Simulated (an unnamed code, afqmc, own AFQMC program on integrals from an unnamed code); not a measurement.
# Si2PH

Si2PH has 4 atoms, and is taken here as neutral and with spin multiplicity 1.

Neighbour distances: Si–P 2.14 Å, P–H 1.45 Å. Single points, run with the unnamed code. Each one ran with 1 thread of an Arm Neoverse V1.

| Method | Basis | Energy (hartree) | Correlation energy (hartree) | Wall time | Notes |
| --- | --- | --- | --- | --- | --- |
| PBE | cc-pVDZ (59 functions) | −920.35808 | – | 23 s | unrestricted |
| r²SCAN | cc-pVDZ (59 functions) | −920.72360 | – | 67 s | unrestricted |
| HF | cc-pVDZ (59 functions) | −919.04333 | – | 7.5 s | unrestricted |
| B3LYP | cc-pVDZ (59 functions) | −920.85025 | – | 29 s | unrestricted |
| PBE0 | cc-pVDZ (59 functions) | −920.42610 | – | 28 s | unrestricted |
| ωB97M-V | cc-pVDZ (59 functions) | −920.72437 | – | 1.9 min | unrestricted |
| B2PLYP | cc-pVDZ (59 functions) | −920.40511 | – | 26 s | 15 frozen orbitals; unrestricted |
| MP2 | 6-31G* (59 functions) | −919.21180 | −0.22585 | 12 s | 15 frozen orbitals; unrestricted |
| RPA@PBE | cc-pVDZ (59 functions) | −919.50824 | −0.51582 | 34 s | 15 frozen orbitals; unrestricted |
| MRCISD+Q(8,8) | cc-pVDZ (59 functions) | −919.36171 | – | 13 s | frozen core |
| CCSD(T) | cc-pVDZ (59 functions) | −919.35836 | −0.31503 | 46 s | 15 frozen orbitals; unrestricted; no search from other starts; also forces |

No ratio to PBE/cc-pVDZ is drawn for the higher levels, because of different settings or searches for a lower state. ⟨S²⟩ of the unrestricted determinant reaches 1.04, against 0.00 for a pure spin state.

The geometry is the same as above. Single point, run with afqmc (an in-house AFQMC program). Settings: cc-pVDZ (59 functions); unrestricted; 14 correlated electrons; integrals made beforehand; AFQMC/HF (phaseless, with the HF trial state; statistical error 3.33 millihartree). Result: energy −919.34398 hartree.

The AFQMC/HF/cc-pVDZ run was launched with `afqmc ham --method phaseless --trial hf --walkers 120 --populations 1 --least-time 40 --time-step 0.005 --steps-per-block 20 --equilibration-blocks 112 --max-blocks 600 --target-error 0.00135 --factor-cut 1e-05 --start spin_pure --seed 8465 --taylor-order 6`.

Each time is the wall time of a single run on a shared host, where other jobs can slow it. The unnamed code was a development build of December 2026, and later builds may differ in speed. Unless noted, its times include a search for a lower state from other starts. The results hold for the settings shown, and need not be converged.
